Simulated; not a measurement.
# Timings for CH5CaN: HF and r²SCAN

CH5CaN has 8 atoms, and is taken here as neutral and with spin multiplicity 1. A run at the r²SCAN-D4/def2-SVP level (77 basis functions) finished in 5.4 s, on 1 thread of an AMD EPYC (Zen 3).

Neighbour distances include: Ca–N 2.97 Å, Ca–C 2.62 Å, C–N 1.28 Å, Ca–H 1.77 to 2.55 Å. Single points, run with an electronic-structure code. Each one ran with 1 thread of an AMD EPYC (Zen 3).

| Method | Basis | Energy (hartree) | Wall time | Notes |
| --- | --- | --- | --- | --- |
| r²SCAN-D4 | def2-SVP (77 functions) | −773.07218 | 5.4 s | no search from other starts |
| HF | STO-3G (28 functions) | −763.79875 | 0.63 s |  |

No cost ratio is given, since the runs differ in settings.

The r²SCAN-D4/def2-SVP run was launched with `dft run input.yaml --threads 1 --pin off --max-ram 2610MiB --events-out events.jsonl --progress --plain --runs-dir runs`.

Times are wall-clock times, each measured once on a host shared with other jobs, which makes it rough. The times of the program are those of a development build of December 2026. Unless noted, its times include a search for a lower state from other starts. Results belong to these settings; their convergence is not shown here.
